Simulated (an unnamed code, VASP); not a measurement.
# The cost of calculations on In3N3

The system is an interface cell of composition In3N3. A run at the HSE06 level (6 atoms, 4×4×2 k mesh) needed 13 s in the unnamed code, on one NVIDIA H100 GPU and 2 threads of an AMD EPYC 7R13 (Zen 3).

Cell: 6 atoms, edges of 3.181, 3.181 and 9.229 Å, angles of 90°, 90° and 120°. Single points with forces, populations and analysis of states, computed with the unnamed code. Settings: a 4×4×2 k mesh; no spin polarisation. Hardware for each run: one NVIDIA H100 GPU and 2 threads of an AMD EPYC 7R13 (Zen 3).

| Method | Basis | Gap (eV) | Largest force (eV/Å) | Wall time |
| --- | --- | --- | --- | --- |
| r²SCAN | PAW, 500 eV | none | 0.015 | 5.2 s |
| HSE06 | PAW, 420 eV | 0.11 | 0.110 | 13 s |

No ratio is drawn from the two times, since the runs differ in settings.

The cell is the same as above. Single point with forces and stress, run with VASP 6.6.1. Settings: plane waves to 520 eV with PAW (In_d, N); a 6×6×3 k mesh; no spin polarisation; PBEsol, with 1 MPI rank on an Intel Xeon Platinum 8488C (Sapphire Rapids). Result: no gap, largest force 0.017 eV/Å.

The HSE06 run was launched with `dft run in.yaml --threads 2 --pin off --max-ram 20900MiB --runs-dir r --events-out ev --progress --plain --backend cuda --devices 0, --max-vram 18GiB`.

Times are wall-clock times, each measured once on a shared host, where other jobs can slow it. Other jobs may have used the GPU too. The unnamed code was a development build of December 2026, and later builds may differ in speed. Gaps lie between the cell's highest filled and lowest empty level on the k mesh. The 4×4×2 mesh is coarse, and a denser one would cost more. Results belong to these settings; their convergence is not shown here.
